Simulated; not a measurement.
# What HF and r²SCAN cost for GaAlSiHF2

GaAlSiHF2 (SMILES [F][AlH][Si][Ga+][F]) has 6 atoms, and is taken here with a charge of +1 and with spin multiplicity 3, which need not be its ground state. A run at the r²SCAN-D4/def2-SVP level (101 basis functions) finished in 3.6 s, on 1 thread of an Intel Xeon 6975P-C (Granite Rapids). Every run below took under a minute.

Neighbour distances include: Ga–Si 2.82 Å, Ga–F 1.76 Å, Al–Si 2.50 Å, Al–F 1.66 Å. Single points, computed with an electronic-structure code. Settings: unrestricted. Each one ran with 1 thread of an Intel Xeon 6975P-C (Granite Rapids).

| Method | Basis | Energy (hartree) | Wall time | Notes |
| --- | --- | --- | --- | --- |
| r²SCAN-D4 | def2-SVP (101 functions) | −2656.10965 | 3.6 s | no search from other starts |
| HF | STO-3G (47 functions) | −2622.05059 | 14 s |  |

No cost ratio is given, since the runs differ in settings. ⟨S²⟩ of the unrestricted determinant reaches 2.45, against 2.00 for a pure spin state.

The r²SCAN-D4/def2-SVP run was launched with `dft run input.yaml --threads 1 --pin off --max-ram 2610MiB --events-out events.jsonl --progress --plain --runs-dir runs`.

Times are wall-clock times, each measured once on a host shared with other jobs, which makes it rough. The program was a development build of December 2026, and later builds may differ in speed. Unless noted, its times include a search for a lower state from other starts. The results hold for the settings shown, and need not be converged.
